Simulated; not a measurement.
# C3H5F2N: results and run times by method

C3H5F2N (SMILES FC1(F)CNC1) has 11 atoms, and is taken here as neutral and with spin multiplicity 1. A run at the r²SCAN-D4/def2-SVP level (109 basis functions) needed 1.7 s, on 2 threads of an Intel Xeon at 2.7 GHz.

Neighbour distances include: C–F 1.35 to 1.36 Å, C–N 1.47 Å, C–C 1.53 Å, N–H 1.01 Å. Single points, run with an electronic-structure code. Each run used 2 threads of an Intel Xeon at 2.7 GHz.
- r²SCAN-D4 (def2-SVP, 109 functions; no search from other starts): 1.7 s; energy −371.25744 hartree
- HF (STO-3G, 35 functions): 0.35 s; energy −364.92083 hartree

No cost ratio is given, since the runs differ in settings.

The r²SCAN-D4/def2-SVP run was launched with `dft run input.yaml --threads 2 --pin off --max-ram 4350MiB --events-out events.jsonl --progress --plain --runs-dir runs`.

Times are wall-clock times, each measured once on a shared host, where other jobs can slow it. The times of the program are those of a development build of December 2026. Unless noted, its times include a search for a lower state from other starts. Results belong to these settings; their convergence is not shown here.
